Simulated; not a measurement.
# How long does CCSDT(Q) take for AsPH4?

AsPH4 has 6 atoms, and is taken here with a charge of +1 and with spin multiplicity 2. A run at the CCSDT(Q)/cc-pVDZ level (65 basis functions) took 2.5 min, on 1 thread of an Intel Xeon at 2.5 GHz.

Neighbour distances: As–P 2.34 Å, As–H 1.52 Å, P–H 1.42 Å. Single points, computed with an electronic-structure code. Each one ran with 1 thread of an Intel Xeon at 2.5 GHz.

| Method | Basis | Energy (hartree) | Correlation energy (hartree) | Wall time | Notes |
| --- | --- | --- | --- | --- | --- |
| PBE | cc-pVDZ (65 functions) | −2578.76184 | – | 5.5 s | unrestricted |
| B97M-V | cc-pVDZ (65 functions) | −2578.75842 | – | 19 s | unrestricted |
| r²SCAN | cc-pVDZ (65 functions) | −2579.22235 | – | 10 s | unrestricted |
| HF | cc-pVDZ (65 functions) | −2576.92347 | – | 9.5 s | unrestricted |
| B3LYP | cc-pVDZ (65 functions) | −2579.32504 | – | 9.0 s | unrestricted |
| PBE0 | cc-pVDZ (65 functions) | −2578.85716 | – | 8.5 s | unrestricted |
| ωB97M-V | cc-pVDZ (65 functions) | −2579.09327 | – | 29 s | unrestricted |
| B2PLYP | cc-pVDZ (65 functions) | −2578.69748 | – | 9.5 s | 19 frozen orbitals; unrestricted |
| MP2 | 6-31G (50 functions) | −2576.62075 | −0.11679 | 8.6 s | 19 frozen orbitals; restricted open-shell; also forces |
| RPA@PBE | cc-pVDZ (65 functions) | −2577.32661 | −0.43901 | 6.5 s | 19 frozen orbitals; unrestricted |
| CCSD(T) | cc-pVDZ (65 functions) | −2577.21201 | −0.28854 | 35 s | 14 frozen orbitals; unrestricted |
| CCSDT(Q) | cc-pVDZ (65 functions) | −2577.19598 | −0.27250 | 2.5 min | 19 frozen orbitals; unrestricted |

No ratio to PBE/cc-pVDZ is drawn for the higher levels, because of different settings or searches for a lower state. A busy host probably lengthened the run of HF/cc-pVDZ.

The CCSDT(Q)/cc-pVDZ run was launched with `dft run in.yaml --threads 1 --pin off --events-out ev --progress --plain --max-ram 2393MiB`.

Times are wall-clock times, each measured once on a host shared with other jobs, which makes it rough. The program was a development build of December 2026, and later builds may differ in speed. Unless noted, its times include a search for a lower state from other starts. The results hold for the settings shown, and need not be converged.
